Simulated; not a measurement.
Hf16Si15O64: results and run times by method

The system is a supercell of composition Hf16Si15O64 with a charge of −1 per cell. A run at the HSE06 level (95 atoms, 1×1×1 k mesh) needed 58 s, on one NVIDIA H100 GPU and 4 threads of an AMD EPYC 7R13 (Zen 3), building on an earlier run. Every run below took under a minute.

Cell: 95 atoms, edges of 11.159 Å, angles of 106.9°, 106.9° and 114.8°, 11.19 Å³ per atom. Single points with forces, computed with an electronic-structure code. Settings: a 1×1×1 k mesh; spin-polarised; total moment held. Each run used one NVIDIA H100 GPU and 4 threads of an AMD EPYC 7R13 (Zen 3).

Method  Basis                         Gap (eV)  Largest force (eV/Å)  Net moment (μB)  Wall time  Notes
PBE     PAW (an earlier set), 420 eV  0.47      0.008                 3.00             3.9 s      started from an earlier run
r²SCAN  PAW (an earlier set), 500 eV  0.94      0.291                 3.00             8.9 s
HSE06   PAW (an earlier set), 420 eV  1.49      0.398                 3.00             58 s       started from an earlier run; also populations, field gradients and analysis of states

No ratio to PBE is drawn for r²SCAN or HSE06, since the runs differ in settings. From PBE to HSE06 the gap goes from 0.47 to 1.49 eV.

Each time is the wall time of a single run on a host shared with other jobs, which makes it rough. Other jobs may have used the GPU too. The program was a development build of December 2026, and later builds may differ in speed. With spin, its times can include a search for a lower state. Gaps lie between the cell's highest filled and lowest empty level on the k mesh. The 1×1×1 mesh is coarse, and a denser one would cost more. The results hold for the settings shown, and need not be converged.
